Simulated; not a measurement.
# What PBE and PBE0 cost for Ga5P4H16

Ga5P4H16 has 25 atoms, and is taken here as neutral and with spin multiplicity 2. A run at the PBE0-D4/def2-TZVP level (484 basis functions) took 34 s, on one NVIDIA H100 GPU and 2 threads of an AMD EPYC 7R13 (Zen 3). Every run below took under a minute.

Neighbour distances: Ga–P 2.39 to 2.44 Å, Ga–H 1.59 Å, P–H 1.43 to 1.44 Å. Single points, run with an electronic-structure code. Settings: def2-TZVP (484 functions); unrestricted; no search from other starts; density fitting. Each one ran with one NVIDIA H100 GPU and 2 threads of an AMD EPYC 7R13 (Zen 3).

| Method | Energy (hartree) | Wall time | Notes |
| --- | --- | --- | --- |
| PBE-D4 | −10997.30229 | 14 s | started from an earlier run |
| PBE0-D4 | −10997.62007 | 34 s |  |
| ωB97X-V | −10998.26777 | 31 s | started from an earlier run |

No ratio to PBE-D4 is drawn for PBE0-D4 or ωB97X-V, because of different settings or a start from an earlier run.

The PBE0-D4 run was launched with `dft run in.yaml --threads 2 --pin off --events-out ev --progress --plain --max-ram 32768MiB --backend cuda --devices 0, --max-vram 18GiB`.

Times are wall-clock times, each measured once on a shared host, where other jobs can slow it. Other jobs may have used the GPU too. The times of the program are those of a development build of December 2026. Results belong to these settings; their convergence is not shown here.
